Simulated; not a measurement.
# How long does r²SCAN take for SiN3H3?

SiN3H3 (SMILES [N-]=[N+]=[SiH]N) has 7 atoms, and is taken here as neutral and with spin multiplicity 1. A run at the r²SCAN-D4/def2-SVP level (75 basis functions) needed 0.98 s, on 2 threads of an Arm Neoverse V2.

Neighbour distances: Si–N 1.71 to 1.72 Å, N–N 1.15 Å, Si–H 1.45 Å, N–H 1.01 Å. Single points, computed with an electronic-structure code. Each one ran with 2 threads of an Arm Neoverse V2.

| Method | Basis | Energy (hartree) | Wall time | Notes |
| --- | --- | --- | --- | --- |
| r²SCAN-D4 | def2-SVP (75 functions) | −455.18156 | 0.98 s | no search from other starts |
| HF | STO-3G (27 functions) | −448.48843 | 0.08 s |  |

No ratio is drawn from the two times, since the runs differ in settings.

The r²SCAN-D4/def2-SVP run was launched with `dft run input.yaml --threads 2 --pin off --max-ram 4350MiB --events-out events.jsonl --progress --plain --runs-dir runs`.

Each time is the wall time of a single run on a shared host, where other jobs can slow it. The program was a development build of December 2026, and later builds may differ in speed. Unless noted, its times include a search for a lower state from other starts. The results hold for the settings shown, and need not be converged.
